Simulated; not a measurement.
The cost of calculations on Zn3O3

Zn3O3 has 6 atoms, and is taken here with a charge of −1 and with spin multiplicity 2. A run at the PBE0-D4/def2-SVPD level (171 basis functions) finished in 4.7 s, on 8 threads of an Arm Neoverse V1. Every run below took under a minute.

Neighbour distances: Zn–Zn 2.77 Å, Zn–O 1.83 Å. Single points, computed with an electronic-structure code. Settings: unrestricted. Hardware for each run: 8 threads of an Arm Neoverse V1.

Method     Basis                      Energy (hartree)  Wall time  Notes
LDA        def2-TZVPPD                −5553.84686       8.0 s
PBE-D4     def2-TZVPPD                −5563.05989       13 s
r²SCAN-D4  def2-TZVPPD                −5563.92973       28 s
B3LYP-D4   def2-TZVPPD                −5564.22012       15 s
PBE0-D4    def2-SVPD (171 functions)  −5562.08013       4.7 s
ωB97M-V    def2-TZVPPD                −5563.70377       57 s
B2PLYP     def2-TZVPPD                −5563.09671       21 s       30 frozen orbitals

No ratio to PBE-D4/def2-TZVPPD is drawn for the higher levels, because of different settings or searches for a lower state.

The PBE0-D4/def2-SVPD run was launched with:
    dft run input.yaml --threads 8 --pin off --max-ram 22528MiB --backend cpu --events-out ev --progress --plain --runs-dir out

Times are wall-clock times, each measured once on a host shared with other jobs, which makes it rough. The times of the program are those of a development build of December 2026. Unless noted, its times include a search for a lower state from other starts. Results belong to these settings; their convergence is not shown here.
